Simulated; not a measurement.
# The cost of calculations on C2H5O2

C2H5O2 (SMILES O.[CH-]1CO1) has 9 atoms, and is taken here with a charge of −1 and with spin multiplicity 1. A run at the r²SCAN-D4/def2-SVPD level (126 basis functions) finished in 1.3 s, on 2 threads of an Arm Neoverse V2.

Neighbour distances: C–O 1.40 to 1.51 Å, C–C 1.47 Å, O–H 0.96 to 1.01 Å, C–H 1.10 to 1.14 Å. No bond of normal length joins C2H3O and H2O, which come within 1.64 Å. Single points, run with an electronic-structure code. Each run used 2 threads of an Arm Neoverse V2.

| Method | Basis | Energy (hartree) | Wall time | Notes |
| --- | --- | --- | --- | --- |
| r²SCAN-D4 | def2-SVPD (126 functions) | −229.29720 | 1.3 s | no search from other starts |
| HF | STO-3G (25 functions) | −225.09672 | 0.08 s |  |

No cost ratio is given, since the runs differ in settings.

The r²SCAN-D4/def2-SVPD run was launched with `dft run input.yaml --threads 2 --pin off --max-ram 4350MiB --events-out events.jsonl --progress --plain --runs-dir runs`.

Times are wall-clock times, each measured once on a shared host, where other jobs can slow it. The times of the program are those of a development build of December 2026. Unless noted, its times include a search for a lower state from other starts. The results hold for the settings shown, and need not be converged.
